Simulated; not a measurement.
# What r²SCAN and HSE06 cost for Mg31ScO32

The system is a supercell of composition Mg31ScO32 with a charge of +1 per cell. A run at the HSE06 level (64 atoms, 1×1×1 shifted k mesh) needed 4.2 min, on 7 threads of an Arm Neoverse V2.

Cell: 64 atoms, edges of 8.429 Å, angles of 90°, 9.36 Å³ per atom. Single points with forces, populations and analysis of states, computed with an electronic-structure code. Settings: a 1×1×1 shifted k mesh; no spin polarisation; symmetry off. Hardware for each run: 7 threads of an Arm Neoverse V2.

| Method | Basis | Gap (eV) | Largest force (eV/Å) | Wall time |
| --- | --- | --- | --- | --- |
| r²SCAN | PAW, 500 eV | 5.85 | 0.105 | 34 s |
| HSE06 | PAW, 420 eV | 7.26 | 0.068 | 4.2 min |

No ratio is drawn from the two times, since the runs differ in settings.

The HSE06 run was launched with `dft run in.yaml --threads 7 --pin off --max-ram 26600MiB --runs-dir r --events-out ev --progress --plain`.

Times are wall-clock times, each measured once on a host shared with other jobs, which makes it rough. The times of the program are those of a development build of December 2026. Gaps lie between the cell's highest filled and lowest empty level on the k mesh. The 1×1×1 mesh is coarse, and a denser one would cost more. Results belong to these settings; their convergence is not shown here.
